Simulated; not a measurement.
# Li3PS4: results and run times by method

The system is a crystal of composition Li3PS4. A run at the HSE06 level (8 atoms, 4×4×4 k mesh) needed 1.7 min, on 4 threads of an Arm Neoverse V1.

Cell: 8 atoms, space group I-42m, edges of 6.405 Å, angles of 128.6°, 128.6° and 75.7°, 19.54 Å³ per atom. Single points with forces, stress and bands on a path, run with an electronic-structure code. Settings: no spin polarisation. Each run used 4 threads of an Arm Neoverse V1.
- PBE (plane waves to 420 eV with PAW; 6×6×6 mesh): 8.6 s; gap 2.88 eV, pressure 1.1 GPa, largest force 0.255 eV/Å
- r²SCAN (plane waves to 500 eV with PAW; 6×6×6 mesh): 9.7 s; gap 3.27 eV, pressure 0.0 GPa, largest force 0.003 eV/Å
- HSE06 (plane waves to 420 eV with PAW; 4×4×4 mesh): 1.7 min; gap 4.03 eV, pressure −0.2 GPa, largest force 0.083 eV/Å
- PBE0 (plane waves to 420 eV with PAW; 4×4×4 mesh; also fields on a grid): 1.7 min; gap 4.76 eV, pressure −0.3 GPa, largest force 0.100 eV/Å

No ratio to PBE is drawn for r²SCAN, HSE06 or PBE0, since the runs differ in settings.

Starting cell: 8 atoms, space group I-42m, edges of 6.455 Å, angles of 128.7°, 128.7° and 75.5°, 19.94 Å³ per atom. Relaxations of cell and atoms, run with an electronic-structure code. Settings: a 6×6×6 k mesh; no spin polarisation.
- PBE (plane waves to 420 eV with PAW): 17 s on 1 thread of an Intel Xeon 6975P-C (Granite Rapids); relaxed volume 19.90 Å³/atom, gap 2.79 eV
- r²SCAN (plane waves to 500 eV with PAW): 3.1 min on 1 thread of an Arm Neoverse N1; relaxed volume 19.53 Å³/atom, gap 3.27 eV

No ratio is drawn from the two times, since the runs differ in hardware and settings.

The HSE06 run was launched with `dft run input.yaml --threads 4 --pin off --max-ram 5529MiB --backend cpu --events-out ev --progress --plain --runs-dir out`.

Each time is the wall time of a single run on a shared host, where other jobs can slow it. The program was a development build of December 2026, and later builds may differ in speed. Gaps are read on the k mesh, which can miss the band edges. The results hold for the settings shown, and need not be converged.
